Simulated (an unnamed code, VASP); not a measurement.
# What HSE06 cost for FeB2

The system is a crystal of composition FeB2. A relaxation of cell and atoms at the HSE06 level (3 atoms, 6×6×6 k mesh) needed 2.8 min in the unnamed code, on one NVIDIA H100 GPU and 2 threads of an AMD EPYC 7R13 (Zen 3).

Starting cell: 3 atoms, space group P6/mmm, edges of 3.045, 3.045 and 3.035 Å, angles of 90°, 90° and 120°, 8.12 Å³ per atom. Relaxations of cell and atoms, computed with the unnamed code. Settings: spin-polarised.

| Method | Basis | k mesh | Relaxed volume (Å³/atom) | Gap (eV) | Net moment (μB) | Wall time | Hardware | Notes |
| --- | --- | --- | --- | --- | --- | --- | --- | --- |
| BLYP | PAW, 420 eV | 10×10×9 | 8.09 | none | 2.36 | 44 s | 2 threads, Intel Xeon at 2.5 GHz (Skylake/Cascade Lake) |  |
| RPBE | PAW, 420 eV | 10×10×9 | 7.89 | none | 2.30 | 84 s | 2 threads, Intel Xeon at 2.5 GHz (Skylake/Cascade Lake) |  |
| r²SCAN | PAW, 500 eV | 18×18×14 | 8.11 | none | 3.29 | 3.8 min | 1 thread, Arm Neoverse V2 | also populations and fields on a grid |
| HSE06 | PAW, 420 eV | 6×6×6 | 8.21 | none | 3.50 | 2.8 min | 1 × NVIDIA H100 + 2 threads, AMD EPYC 7R13 (Zen 3) | also fields on a grid |

No ratio to BLYP is drawn for r²SCAN or HSE06, since the runs differ in hardware and settings.

The cell is the same as at the start above. Single points with forces, stress and populations, computed with VASP 6.6.1. Settings: spin-polarised.

| Method | Basis | k mesh | Gap (eV) | Pressure (GPa) | Largest force (eV/Å) | Net moment (μB) | Hardware | Notes |
| --- | --- | --- | --- | --- | --- | --- | --- | --- |
| PBE | PAW (B, Fe), 520 eV | 6×3×5 | none | −13.3 | 0.016 | 2.12 | 1 MPI rank, Intel Xeon 6975P-C (Granite Rapids) | symmetry off |
| r²SCAN | PAW (B, Fe), 900 eV | 7×7×6 | none | −5.1 | 0.000 | 3.08 | 1 MPI rank, Intel Xeon Platinum 8559C (Emerald Rapids) |  |
| HF | PAW (B, Fe), 520 eV | 5×5×5 | none | 24.5 | 0.000 | 3.90 | 1 MPI rank, Intel Xeon Platinum 8488C (Sapphire Rapids) |  |
| r²SCAN0 | PAW (B, Fe), 580 eV | 5×5×5 | none | −0.4 | 0.000 | 3.55 | 1 MPI rank, Intel Xeon 6975P-C (Granite Rapids) |  |

Each step of the r²SCAN0 run was launched with `mpirun -np 1 vasp_std > vasp.out`.

Times are wall-clock times, each measured once on a shared host, where other jobs can slow it. Other jobs may have used the GPU too. The unnamed code was a development build of December 2026, and later builds may differ in speed. With spin, its times can include a search for a lower state. The 5×5×5 and 6×3×5 meshes are coarse. Some runs may not have reached the lowest state. The results hold for the settings shown, and need not be converged.
